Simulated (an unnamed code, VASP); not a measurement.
# The cost of calculations on SiCH2

The system is a slab of composition SiCH2. A run at the HSE06 level (4 atoms, 6×6×1 k mesh) needed 25 s in the unnamed code, on 4 threads of an Arm Neoverse V2.

Cell: 4 atoms, edges of 3.103, 3.103 and 29.871 Å, angles of 90°, 90° and 120°. Single points with forces and stress, computed with the unnamed code. Settings: no spin polarisation.

| Method | Basis | k mesh | Gap (eV) | Largest force (eV/Å) | Wall time | Hardware | Notes |
| --- | --- | --- | --- | --- | --- | --- | --- |
| PBE | PAW, 420 eV | 6×6×1 | 3.75 | 0.190 | 1.4 s | 4 threads, Arm Neoverse V1 | also fields on a grid |
| r²SCAN | PAW, 500 eV | 12×12×1 | 4.41 | 0.000 | 3.7 s | 4 threads, Intel Xeon 6975P-C (Granite Rapids) | also bands on a path |
| HSE06 | PAW, 420 eV | 6×6×1 | 4.59 | 0.038 | 25 s | 4 threads, Arm Neoverse V2 | also bands on a path |
| PBE0 | PAW, 420 eV | 6×6×1 | 5.20 | 0.036 | 19 s | 4 threads, Intel Xeon 6975P-C (Granite Rapids) | also bands on a path |

No ratio to PBE is drawn for r²SCAN, HSE06 or PBE0, since the runs differ in hardware and settings. From PBE to HSE06 the gap goes from 3.75 to 4.59 eV.

The cell is the same as above. Single points with forces and stress, run with VASP 6.6.1. Settings: no spin polarisation.

| Method | Basis | k mesh | Gap (eV) | Largest force (eV/Å) | Hardware | Notes |
| --- | --- | --- | --- | --- | --- | --- |
| PBE | PAW (C, H, Si), 520 eV | 12×12×1 | 3.75 | 0.217 | 1 MPI rank, Intel Xeon |  |
| r²SCAN | PAW (C, H, Si), 580 eV | 12×12×1 | 4.43 | 0.073 | 1 MPI rank, Intel Xeon | also fields on a grid |
| HSE06 | PAW (C, H, Si), 520 eV | 6×6×1 | 4.51 | 0.008 | 1 MPI rank, AMD EPYC (Zen 5) | also fields on a grid |

The starting cell is the same as above. Relaxation of the atoms and part of the cell, computed with the unnamed code. Further output: fields on a grid. Settings: plane waves to 420 eV with PAW; a 6×6×1 k mesh; no spin polarisation. HSE06 took 29 s on 4 threads of an Intel Xeon 6975P-C (Granite Rapids). Result: gap 4.58 eV.

Another structure of this composition, at the start: 4 atoms, edges of 3.124, 3.124 and 29.871 Å, angles of 90°, 90° and 120°. Relaxations of the atoms and part of the cell, computed with the unnamed code. Settings: a 12×12×1 k mesh; no spin polarisation. Each run used 4 threads of an Intel Xeon 6975P-C (Granite Rapids).

| Method | Basis | Gap (eV) | Wall time |
| --- | --- | --- | --- |
| PBEsol | PAW, 420 eV | 3.80 | 3.5 s |
| r²SCAN | PAW, 500 eV | 4.41 | 12 s |

No ratio is drawn from the two times, since the runs differ in settings.

The HSE06 (unnamed code, single point) run was launched with `dft run input.yaml --threads 4 --pin off --max-ram 5529MiB --backend cpu --events-out ev --progress --plain --runs-dir out`.

Times are wall-clock times, each measured once on a shared host, where other jobs can slow it. The unnamed code was a development build of December 2026, and later builds may differ in speed. Gaps lie between the cell's highest filled and lowest empty level on the k mesh. Results belong to these settings; their convergence is not shown here.
